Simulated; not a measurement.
What PBE and CCSD(T) cost for Mg2Cl2

Mg2Cl2 has 4 atoms, and is taken here with a charge of +1 and with spin multiplicity 4, which need not be its ground state. A run at the CCSD(T)/def2-TZVPP level (148 basis functions) finished in 33 s, on 4 threads of an Arm Neoverse V1, building on an earlier run. Every run below took under a minute.

Neighbour distances: Mg–Cl 2.62 Å. Single points, run with an electronic-structure code. Settings: unrestricted; no search from other starts. Each one ran with 4 threads of an Arm Neoverse V1.

Method     Basis                       Energy (hartree)  Correlation energy (hartree)  Wall time  Notes
PBE-D4     def2-TZVP (138 functions)   −1319.74576       –                             2.0 s      started from an earlier run
revPBE-D4  def2-TZVP (138 functions)   −1320.11839       –                             2.0 s      started from an earlier run
r²SCAN-D4  def2-TZVP (138 functions)   −1320.25452       –                             5.5 s      started from an earlier run
HF         STO-3G (36 functions)       −1303.33336       –                             0.15 s
B3LYP-D4   def2-TZVP (138 functions)   −1320.43749       –                             3.2 s      started from an earlier run
HSE06-D4   def2-TZVP (138 functions)   −1319.82569       –                             3.0 s      started from an earlier run
PBE0-D4    def2-TZVP (138 functions)   −1319.85173       –                             2.7 s      started from an earlier run
MP2        def2-TZVP (138 functions)   −1318.78291       −0.71560                      1.9 s      12 frozen orbitals; started from an earlier run
RPA@PBE    def2-TZVP (138 functions)   −1319.19674       −1.16970                      3.1 s      12 frozen orbitals; started from an earlier run
CCSD(T)    def2-TZVPP (148 functions)  −1318.85684       −0.78940                      33 s       12 frozen orbitals; started from an earlier run

No ratio to PBE-D4/def2-TZVP is drawn for the higher levels, because of different settings or a start from an earlier run.

The CCSD(T)/def2-TZVPP run was launched with:
    dft run in.yaml --threads 4 --pin off --events-out ev --progress --plain --max-ram 3916MiB

Times are wall-clock times, each measured once on a host shared with other jobs, which makes it rough. The program was a development build of December 2026, and later builds may differ in speed. The results hold for the settings shown, and need not be converged.
